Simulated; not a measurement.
# Timings for InBSiO: HF and r²SCAN

InBSiO (SMILES B#[Si][O][In]) has 4 atoms, and is taken here as neutral and with spin multiplicity 3, which need not be its ground state. A run at the r²SCAN-D4/def2-SVP level (72 basis functions) finished in 3.9 s, on 1 thread of an Intel Xeon 6975P-C (Granite Rapids). Every run below took under ten seconds.

Neighbour distances: In–O 2.03 Å, Si–O 1.61 Å, B–Si 1.81 Å. Single points, computed with an electronic-structure code. Settings: unrestricted. Each run used 1 thread of an Intel Xeon 6975P-C (Granite Rapids).
- r²SCAN-D4 (def2-SVP, 72 functions; no search from other starts; core potential): 3.9 s; energy −579.39656 hartree
- HF (STO-3G, 46 functions): 7.8 s; energy −6066.42772 hartree

No ratio is drawn from the two times, since the runs differ in settings. ⟨S²⟩ of the unrestricted determinant reaches 2.61, against 2.00 for a pure spin state.

The r²SCAN-D4/def2-SVP run was launched with `dft run input.yaml --threads 1 --pin off --max-ram 2610MiB --events-out events.jsonl --progress --plain --runs-dir runs`.

Times are wall-clock times, each measured once on a host shared with other jobs, which makes it rough. The program was a development build of December 2026, and later builds may differ in speed. Unless noted, its times include a search for a lower state from other starts. The results hold for the settings shown, and need not be converged.
